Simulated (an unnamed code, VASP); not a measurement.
Timings for SnGeH2: PBE, HSE06 and more

The system is a slab of composition SnGeH2. A run at the HSE06 level (4 atoms, 6×6×1 k mesh) finished in 2.5 min in the unnamed code, on 4 threads of an Intel Xeon Platinum 8375C (Ice Lake).

Cell: 4 atoms, edges of 4.340, 4.340 and 31.866 Å, angles of 90°, 90° and 120°. Single points with forces, stress and bands on a path, run with the unnamed code. Settings: no spin polarisation. Hardware for each run: 4 threads of an Intel Xeon Platinum 8375C (Ice Lake).

Method  Basis        k mesh   Gap (eV)  Largest force (eV/Å)  Wall time  Notes
PBE     PAW, 420 eV  12×12×1  0.78      0.254                 8.9 s      also fields on a grid
r²SCAN  PAW, 500 eV  12×12×1  1.06      0.003                 15 s
HSE06   PAW, 420 eV  6×6×1    1.42      0.065                 2.5 min
PBE0    PAW, 420 eV  6×6×1    2.02      0.058                 2.5 min

No ratio to PBE is drawn for r²SCAN, HSE06 or PBE0, since the runs differ in settings.

The cell is the same as above. Single points with forces and stress, run with VASP 6.6.1. Settings: no spin polarisation.

Method   Basis                        k mesh   Gap (eV)  Largest force (eV/Å)
PBE      PAW (Ge_d, H, Sn_d), 410 eV  12×12×1  0.78      0.231
r²SCAN   PAW (Ge_d, H, Sn_d), 450 eV  6×6×1    1.05      0.031
r²SCAN0  PAW (Ge_d, H, Sn_d), 450 eV  6×6×1    2.17      0.131

The starting cell is the same as above. Relaxation of the atoms and part of the cell, run with the unnamed code. Settings: plane waves to 420 eV with PAW; a 6×6×1 k mesh; no spin polarisation. HSE06 took 7.7 min on 4 threads of an Intel Xeon Platinum 8375C (Ice Lake). Result: gap 1.41 eV.

Another structure of this composition, at the start: 4 atoms, edges of 4.397, 4.397 and 31.866 Å, angles of 90°, 90° and 120°. Relaxations of the atoms and part of the cell, run with the unnamed code. Settings: a 6×6×1 k mesh; no spin polarisation. Each run used 4 threads of an Intel Xeon Platinum 8375C (Ice Lake).

Method  Basis        Gap (eV)  Wall time
PBEsol  PAW, 420 eV  0.78      10 s
r²SCAN  PAW, 500 eV  1.06      34 s

No cost ratio is given, since the runs differ in settings.

The HSE06 (single point) run was launched with:
    dft run input.yaml --threads 4 --pin off --max-ram 5529MiB --backend cpu --events-out ev --progress --plain --runs-dir out

Times are wall-clock times, each measured once on a shared host, where other jobs can slow it. The times of the unnamed code are those of a development build of December 2026. Gaps lie between the cell's highest filled and lowest empty level on the k mesh. The results hold for the settings shown, and need not be converged.
